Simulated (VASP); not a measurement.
Al27As26: results and run times by method

The system is a supercell of composition Al27As26 with a charge of +3 per cell. A run at the r²SCAN level (53 atoms, 2×2×2 k mesh) took 96 min in VASP, with 1 MPI rank on an AMD EPYC (Zen 5).

Cell: 53 atoms, edges of 12.008 Å, angles of 60°, 23.10 Å³ per atom. Single points with forces and stress, run with VASP 6.6.1. Settings: a 2×2×2 k mesh; no spin polarisation.

Method  Basis                 Largest force (eV/Å)  Wall time  Hardware                           Notes
PBE     PAW (Al, As), 520 eV  0.017                 24 min     1 MPI rank, AMD EPYC 7R13 (Zen 3)  also fields on a grid
r²SCAN  PAW (Al, As), 440 eV  0.085                 96 min     1 MPI rank, AMD EPYC (Zen 5)       also field gradients

No ratio is drawn from the two times, since the runs differ in hardware and settings. The time of r²SCAN includes a first step with PBE, which took 20 min.

Each step of the r²SCAN run was launched with:
    mpirun -np 1 vasp_std > vasp.out

Times are wall-clock times, each measured once on a shared host, where other jobs can slow it. Results belong to these settings; their convergence is not shown here.
